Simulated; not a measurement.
# The cost of calculations on SnGeH2O

SnGeH2O has 5 atoms, and is taken here with a charge of +1 and with spin multiplicity 2. A run at the CCSD(T)/def2-SVP level (82 basis functions) needed 31 s, on 1 thread of an Intel Xeon at 2.7 GHz.

Neighbour distances include: Sn–Ge 2.88 Å, Sn–O 2.22 Å, Ge–O 1.93 Å, Sn–H 2.01 Å. Single points, computed with an electronic-structure code. Settings: unrestricted; core potential. Hardware for each run: 1 thread of an Intel Xeon at 2.7 GHz.

| Method | Basis | Energy (hartree) | Correlation energy (hartree) | Wall time | Notes |
| --- | --- | --- | --- | --- | --- |
| PBE0 | def2-TZVPD (168 functions) | −2367.18916 | – | 21 s | also forces |
| MP2 | def2-TZVPP (157 functions) | −2365.31800 | −0.75954 | 25 s | 14 frozen orbitals |
| CCSD(T) | def2-SVP (82 functions) | −2364.70151 | −0.51307 | 31 s | 14 frozen orbitals |

No ratio to PBE0/def2-TZVPD is drawn for MP2/def2-TZVPP or CCSD(T)/def2-SVP, since the runs differ in settings.

The CCSD(T)/def2-SVP run was launched with `dft run input.yaml --threads 1 --pin off --max-ram 2610MiB --events-out events.jsonl --progress --plain --runs-dir runs`.

Each time is the wall time of a single run on a host shared with other jobs, which makes it rough. The program was a development build of December 2026, and later builds may differ in speed. Unless noted, its times include a search for a lower state from other starts. Results belong to these settings; their convergence is not shown here.
